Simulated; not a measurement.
C5H7N2P at 3 levels of theory: results, times and hardware

C5H7N2P (SMILES Nc1ccpcc1N) has 15 atoms, and is taken here as neutral and with spin multiplicity 1. A run at the CCSD(T)/def2-SVP level (151 basis functions) took 3.3 min, on 2 threads of an AMD EPYC (Zen 3).

Neighbour distances include: C–P 1.74 to 1.75 Å, C–N 1.40 Å, C–C 1.39 to 1.42 Å, N–H 1.01 to 1.02 Å. Single points, run with an electronic-structure code. Each run used 2 threads of an AMD EPYC (Zen 3).

Method   Basis                       Energy (hartree)  Correlation energy (hartree)  Wall time  Notes
MP2      def2-TZVPP (357 functions)  −644.52658        −1.36502                      78 s       12 frozen orbitals
CCSD(T)  def2-SVP (151 functions)    −643.91235        −1.20772                      3.3 min    12 frozen orbitals

No cost ratio is given, since the runs differ in settings.

Another geometry was used too. Neighbour distances include: C–P 1.73 Å, C–N 1.38 to 1.40 Å, C–C 1.38 to 1.41 Å, N–H 1.00 to 1.01 Å. Single point, run with an electronic-structure code. Settings: def2-SVP (151 functions); no search from other starts. r²SCAN-D4 took 12 s on 2 threads of an AMD EPYC (Zen 3). Result: energy −645.07204 hartree, HOMO–LUMO gap 3.45 eV.

The CCSD(T)/def2-SVP run was launched with:
    dft run input.yaml --threads 2 --pin off --max-ram 5220MiB --events-out events.jsonl --progress --plain --runs-dir runs

Times are wall-clock times, each measured once on a shared host, where other jobs can slow it. The times of the program are those of a development build of December 2026. Unless noted, its times include a search for a lower state from other starts. The results hold for the settings shown, and need not be converged.
